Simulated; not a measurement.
# What HF and r²SCAN cost for ZnBSiNH5

ZnBSiNH5 has 9 atoms, and is taken here with a charge of +1 and with spin multiplicity 1. A run at the r²SCAN-D4/def2-SVP level (102 basis functions) needed 2.4 s, on 2 threads of an Arm Neoverse V2.

Neighbour distances include: Zn–N 1.98 Å, Zn–B 2.52 Å, Si–N 1.67 Å, B–N 1.43 Å. Single points, computed with an electronic-structure code. Each run used 2 threads of an Arm Neoverse V2.

| Method | Basis | Energy (hartree) | HOMO–LUMO gap (eV) | Wall time | Notes |
| --- | --- | --- | --- | --- | --- |
| r²SCAN-D4 | def2-SVP (102 functions) | −2150.71992 | 3.34 | 2.4 s | no search from other starts |
| HF | STO-3G (42 functions) | −2123.68641 | – | 0.56 s |  |

No cost ratio is given, since the runs differ in settings.

The r²SCAN-D4/def2-SVP run was launched with `dft run input.yaml --threads 2 --pin off --max-ram 4350MiB --events-out events.jsonl --progress --plain --runs-dir runs`.

Each time is the wall time of a single run on a shared host, where other jobs can slow it. The times of the program are those of a development build of December 2026. Unless noted, its times include a search for a lower state from other starts. The results hold for the settings shown, and need not be converged.
